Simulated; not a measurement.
# The cost of calculations on K2ReF6

The system is a crystal of composition K2ReF6. A run at the r²SCAN level (9 atoms, 7×7×7 k mesh) needed 99 s, on 1 thread of an Intel Xeon Platinum 8488C (Sapphire Rapids), building on an earlier run. Every run below took under five minutes.

Starting cell: 9 atoms, space group P-3m1, edges of 5.847, 5.847 and 4.503 Å, angles of 90°, 90° and 120°, 14.81 Å³ per atom. Relaxation of cell and atoms, run with an electronic-structure code. Further output: populations. Settings: plane waves to 420 eV with PAW; a 6×6×6 k mesh; spin-polarised. PBE took 4.8 min on 1 thread of an Arm Neoverse V2. Result: relaxed volume 16.23 Å³/atom, gap 1.72 eV, net moment 3.00 μB.

Another cell: 9 atoms, space group P-3m1, edges of 5.890, 5.890 and 4.619 Å, angles of 90°, 90° and 60°, 15.42 Å³ per atom. Single point with forces, stress, bands on a path, DOS, Bader charges, populations and fields on a grid, computed with an electronic-structure code. Settings: plane waves to 500 eV with PAW; a 7×7×7 k mesh; no spin polarisation; started from an earlier run. r²SCAN took 99 s on 1 thread of an Intel Xeon Platinum 8488C (Sapphire Rapids). Result: no gap, pressure −0.8 GPa, largest force 0.110 eV/Å.

The r²SCAN run was launched with `dft run input.yaml --threads 1 --pin off --max-ram 2560MiB --backend cpu --events-out ev --progress --plain --runs-dir out`.

Each time is the wall time of a single run on a host shared with other jobs, which makes it rough. The program was a development build of December 2026, and later builds may differ in speed. With spin, its times can include a search for a lower state. Gaps are read on the k mesh, which can miss the band edges. Results belong to these settings; their convergence is not shown here.
